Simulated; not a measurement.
# What PBE and RPA@PBE cost for C6H20CoN4

C6H20CoN4 has 31 atoms, and is taken here with a charge of +2 and with spin multiplicity 2. A run at the RPA@PBE/def2-TZVP level (475 basis functions) took 22 s, on one NVIDIA H100 GPU and 2 threads of an AMD EPYC 7R13 (Zen 3), building on an earlier run. Every run below took under a minute.

Neighbour distances include: Co–N 1.98 Å, C–N 1.50 Å, C–C 1.52 Å, N–H 1.03 to 1.04 Å. Single points, run with an electronic-structure code. Settings: def2-TZVP (475 functions); unrestricted; no search from other starts; started from an earlier run. Hardware for each run: one NVIDIA H100 GPU and 2 threads of an AMD EPYC 7R13 (Zen 3).

| Method | Energy (hartree) | Correlation energy (hartree) | Wall time | Notes |
| --- | --- | --- | --- | --- |
| BLYP-D4 | −1842.11162 | – | 11 s | density fitting |
| PBE-D4 | −1841.39448 | – | 12 s | density fitting |
| r²SCAN-D4 | −1841.92556 | – | 14 s | density fitting |
| PBE0-D4 | −1841.44000 | – | 13 s | density fitting |
| ωB97M-V | −1841.88957 | – | 20 s | density fitting |
| ωB97X-V | −1841.91761 | – | 16 s | density fitting |
| MP2 | −1840.13484 | −2.37108 | 24 s | 15 frozen orbitals |
| RPA@PBE | −1841.37440 | −3.83394 | 22 s | 15 frozen orbitals |

No ratio to PBE-D4 is drawn for the higher levels, because of different settings or a start from an earlier run. ⟨S²⟩ of the unrestricted determinant reaches 1.01, against 0.75 for a pure spin state.

The RPA@PBE run was launched with `dft run in.yaml --threads 2 --pin off --events-out ev --progress --plain --max-ram 32768MiB --backend cuda --devices 0, --max-vram 18GiB`.

Times are wall-clock times, each measured once on a host shared with other jobs, which makes it rough. Other jobs may have used the GPU too. The program was a development build of December 2026, and later builds may differ in speed. Results belong to these settings; their convergence is not shown here.
